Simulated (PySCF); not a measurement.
# C5H8F3N: results and run times by method

C5H8F3N (SMILES CC(C)(N)C(F)=C(F)F) has 17 atoms, and is taken here as neutral and with spin multiplicity 1. A TDDFT calculation at the PBE0/def2-SVPD level (253 basis functions) needed 56 s in PySCF, on 1 thread of an Arm Neoverse V1. Every run below took under a minute.

Neighbour distances include: C–F 1.33 to 1.35 Å, C–N 1.46 Å, C–C 1.33 to 1.54 Å, N–H 1.01 Å. TDDFT calculations with polarisability, computed with PySCF 2.14.0 (with in-house routines). Settings: density fitting. Hardware for each run: 1 thread of an Arm Neoverse V1.

| Method | Basis | Lowest singlet excitation (eV) | HOMO–LUMO gap (eV) | Wall time | Notes |
| --- | --- | --- | --- | --- | --- |
| LDA | 6-31G* (142 functions) | 5.27 | 5.20 | 8.6 s | 3 singlets; Tamm–Dancoff; continuum solvent, tetrahydrofuran |
| PBE0 | def2-SVPD (253 functions) | 6.44 | 7.70 | 56 s | 6 singlets and 2 triplets |

No cost ratio is given, since the runs differ in settings.

Times are wall-clock times, each measured once on a shared host, where other jobs can slow it. Results belong to these settings; their convergence is not shown here.
